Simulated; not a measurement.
# BNH4OClF: results and run times by method

BNH4OClF (SMILES O[NH2+][BH-](F)Cl) has 9 atoms, and is taken here as neutral and with spin multiplicity 1. A run at the MP2/def2-TZVPP level (222 basis functions) took 6.3 s, on 1 thread of an Arm Neoverse V2.

Neighbour distances include: B–Cl 1.87 Å, N–O 1.38 Å, B–F 1.37 Å, B–N 1.64 Å. Single points, computed with an electronic-structure code. Each one ran with 1 thread of an Arm Neoverse V2.

| Method | Basis | Energy (hartree) | Correlation energy (hartree) | HOMO–LUMO gap (eV) | Dipole (D) | Wall time | Notes |
| --- | --- | --- | --- | --- | --- | --- | --- |
| PBE0 | def2-TZVPD (236 functions) | −717.04227 | – | 7.94 | 3.84 | 12 s | also forces |
| MP2 | def2-TZVPP (222 functions) | −716.46024 | −1.01752 | – | – | 6.3 s | 9 frozen orbitals |
| CCSD(T) | def2-SVP (94 functions) | −715.80954 | −0.83589 | – | – | 9.6 s | 9 frozen orbitals |

No ratio to PBE0/def2-TZVPD is drawn for MP2/def2-TZVPP or CCSD(T)/def2-SVP, since the runs differ in settings.

Another geometry was used too. Neighbour distances include: B–Cl 1.83 Å, N–O 1.40 Å, B–F 1.37 Å, B–N 1.67 Å. Single point, computed with an electronic-structure code. Settings: def2-SVP (94 functions); no search from other starts. r²SCAN-D4 took 2.4 s on 1 thread of an Arm Neoverse V2. Result: energy −716.84097 hartree, HOMO–LUMO gap 7.20 eV.

The MP2/def2-TZVPP run was launched with `dft run input.yaml --threads 1 --pin off --max-ram 2610MiB --events-out events.jsonl --progress --plain --runs-dir runs`.

Each time is the wall time of a single run on a host shared with other jobs, which makes it rough. The program was a development build of December 2026, and later builds may differ in speed. Unless noted, its times include a search for a lower state from other starts. The results hold for the settings shown, and need not be converged.
